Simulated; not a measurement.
# The cost of calculations on Si2N2H8S

Si2N2H8S (SMILES NN([SiH3])[SiH2]S) has 13 atoms, and is taken here as neutral and with spin multiplicity 1. A run at the r²SCAN-D4/def2-SVP level (122 basis functions) needed 1.4 s, on 2 threads of an Intel Xeon 6975P-C (Granite Rapids). Every run below took under ten seconds.

Neighbour distances include: Si–S 2.16 Å, Si–N 1.72 to 1.74 Å, N–N 1.44 Å, S–H 1.32 Å. Single points, run with an electronic-structure code. Each run used 2 threads of an Intel Xeon 6975P-C (Granite Rapids).

| Method | Basis | Energy (hartree) | HOMO–LUMO gap (eV) | Wall time | Notes |
| --- | --- | --- | --- | --- | --- |
| r²SCAN-D4 | def2-SVP (122 functions) | −1090.97188 | 5.67 | 1.4 s | no search from other starts |
| HF | STO-3G (45 functions) | −1076.53428 | – | 0.18 s |  |

No cost ratio is given, since the runs differ in settings.

The r²SCAN-D4/def2-SVP run was launched with `dft run input.yaml --threads 2 --pin off --max-ram 5220MiB --events-out events.jsonl --progress --plain --runs-dir runs`.

Times are wall-clock times, each measured once on a host shared with other jobs, which makes it rough. The program was a development build of December 2026, and later builds may differ in speed. Unless noted, its times include a search for a lower state from other starts. Results belong to these settings; their convergence is not shown here.
